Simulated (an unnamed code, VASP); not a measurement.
What r²SCAN cost for ScAlSiCl

The system is a crystal of composition ScAlSiCl. A relaxation of cell and atoms at the r²SCAN level (8 atoms, 6×6×6 k mesh) needed 11 min in the unnamed code, on 1 thread of an Intel Xeon Platinum 8488C (Sapphire Rapids).

Starting cell: 8 atoms, space group R-3m, edges of 3.821, 3.821 and 11.972 Å, angles of 99.2°, 99.2° and 60°, 18.60 Å³ per atom. Relaxation of cell and atoms, run with the unnamed code. Settings: plane waves to 500 eV with PAW; a 6×6×6 k mesh; no spin polarisation. r²SCAN took 11 min on 1 thread of an Intel Xeon Platinum 8488C (Sapphire Rapids). Result: relaxed volume 22.05 Å³/atom, no gap.

Another cell: 8 atoms, space group R-3m, edges of 4.408, 4.408 and 13.447 Å, angles of 99.4°, 99.4° and 60°, 27.77 Å³ per atom. Single point with forces and stress, run with VASP 6.6.1. Settings: plane waves to 500 eV with PAW (Al, Cl, Sc_sv, Si); a 6×6×6 k mesh; no spin polarisation; PBEsol+U (U = 5 eV on Sc). Result: no gap, pressure −0.7 GPa, largest force 0.136 eV/Å.

The r²SCAN run was launched with:
    dft run input.yaml --threads 1 --pin off --max-ram 2560MiB --backend cpu --events-out ev --progress --plain --runs-dir out

Times are wall-clock times, each measured once on a host shared with other jobs, which makes it rough. The times of the unnamed code are those of a development build of December 2026. The results hold for the settings shown, and need not be converged.
